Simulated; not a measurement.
What PBE and CCSDT(Q) cost for GaAlHCl

GaAlHCl has 4 atoms, and is taken here as neutral and with spin multiplicity 5, which need not be its ground state. A run at the CCSDT(Q)/cc-pVDZ level (68 basis functions) finished in 77 s, on 1 thread of an Intel Xeon at 2.6 GHz. Every run below took under five minutes.

Neighbour distances: Ga–Al 2.52 Å, Al–Cl 2.11 Å, Al–H 1.58 Å. Single points, computed with an electronic-structure code. Settings: cc-pVDZ (68 functions); unrestricted. Hardware for each run: 1 thread of an Intel Xeon at 2.6 GHz.

Method    Energy (hartree)  Correlation energy (hartree)  Dipole (D)  Wall time  Notes
PBE       −2627.28601       –                             –           11 s
r²SCAN    −2627.84235       –                             1.12        18 s       also forces
HF        −2625.13399       –                             –           2.2 s
B3LYP     −2627.97666       –                             –           4.4 s
BHLYP     −2627.86932       –                             –           3.1 s
r²SCANh   −2627.82917       –                             –           6.0 s
B2PLYP    −2627.21080       –                             –           3.7 s      24 frozen orbitals
RPA@PBE   −2625.48122       −0.42728                      –           15 s       24 frozen orbitals
CCSD(T)   −2625.36854       −0.23455                      –           2.8 s      24 frozen orbitals; no search from other starts
CCSDT(Q)  −2625.37049       −0.23649                      –           77 s       24 frozen orbitals

No ratio to PBE is drawn for the higher levels, because of different settings or searches for a lower state.

The CCSDT(Q) run was launched with:
    dft run in.yaml --threads 1 --pin off --events-out ev --progress --plain --max-ram 2393MiB

Times are wall-clock times, each measured once on a host shared with other jobs, which makes it rough. The times of the program are those of a development build of December 2026. Unless noted, its times include a search for a lower state from other starts. The results hold for the settings shown, and need not be converged.
